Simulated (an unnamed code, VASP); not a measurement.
# Ca2CdSb2 at 2 levels of theory: results, times and hardware

The system is a crystal of composition Ca2CdSb2. A run at the HSE06 level (10 atoms, 3×1×2 k mesh) took 15 min in VASP, with 1 MPI rank on an AMD EPYC 7R13 (Zen 3).

Cell: 10 atoms, space group Cmc2_1, edges of 4.502, 8.897 and 7.449 Å, angles of 90°, 90° and 75.3°, 28.86 Å³ per atom. Single point with forces and stress, run with VASP 6.6.1. Settings: plane waves to 400 eV with PAW (Ca_sv, Cd, Sb); a 3×1×2 k mesh; no spin polarisation; symmetry off. HSE06 (PRECFOCK = Fast) took 15 min with 1 MPI rank on an AMD EPYC 7R13 (Zen 3). Result: gap 1.51 eV, pressure 2.6 GPa, largest force 0.371 eV/Å.

The time of HSE06 includes a first step with PBE, which took 52 s. A busy host probably lengthened the run of HSE06.

Another cell: 10 atoms, space group Cmc2_1, edges of 4.483, 8.861 and 7.418 Å, angles of 90°, 90° and 75.3°, 28.51 Å³ per atom. Single point with forces, stress, bands on a path, DOS, populations and fields on a grid, run with the unnamed code. Settings: plane waves to 500 eV with PAW; a 6×6×4 k mesh; no spin polarisation; started from an earlier run. r²SCAN result: gap 1.00 eV, pressure 3.2 GPa, largest force 0.359 eV/Å.

Each step of the HSE06 run was launched with `mpirun -np 1 vasp_std > vasp.out`.

Each time is the wall time of a single run on a shared host, where other jobs can slow it. Gaps are read on the k mesh, which can miss the band edges. The 3×1×2 mesh is coarse, and a denser one would cost more. The results hold for the settings shown, and need not be converged.
